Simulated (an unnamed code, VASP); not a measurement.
# The cost of calculations on In2Ga6Sb6As2

The system is an interface cell of composition In2Ga6Sb6As2. A run at the HSE06 level (16 atoms, 4×4×1 k mesh) needed 27 s in the unnamed code, on one NVIDIA GB300 GPU and 8 threads of an Arm Neoverse V2.

Cell: 16 atoms, edges of 4.304, 4.304 and 24.486 Å, angles of 90°. Single point with forces, populations and analysis of states, computed with the unnamed code. Settings: plane waves to 420 eV with PAW; a 4×4×1 k mesh; no spin polarisation. HSE06 took 27 s on one NVIDIA GB300 GPU and 8 threads of an Arm Neoverse V2. Result: gap 0.52 eV, largest force 0.084 eV/Å.

The cell is the same as above. Single point with forces and stress, run with VASP 6.6.1. Settings: plane waves to 400 eV with PAW (As, Ga_d, In_d, Sb); a 6×6×1 k mesh; no spin polarisation; PBEsol. Result: gap 0.09 eV, largest force 0.014 eV/Å.

The HSE06 run was launched with `dft run in.yaml --threads 8 --pin off --max-ram 118750MiB --runs-dir r --events-out ev --progress --plain --backend cuda --devices 0,`.

Each time is the wall time of a single run on a host shared with other jobs, which makes it rough. Other jobs may have used the GPU too. The times of the unnamed code are those of a development build of December 2026. Gaps lie between the cell's highest filled and lowest empty level on the k mesh. Results belong to these settings; their convergence is not shown here.
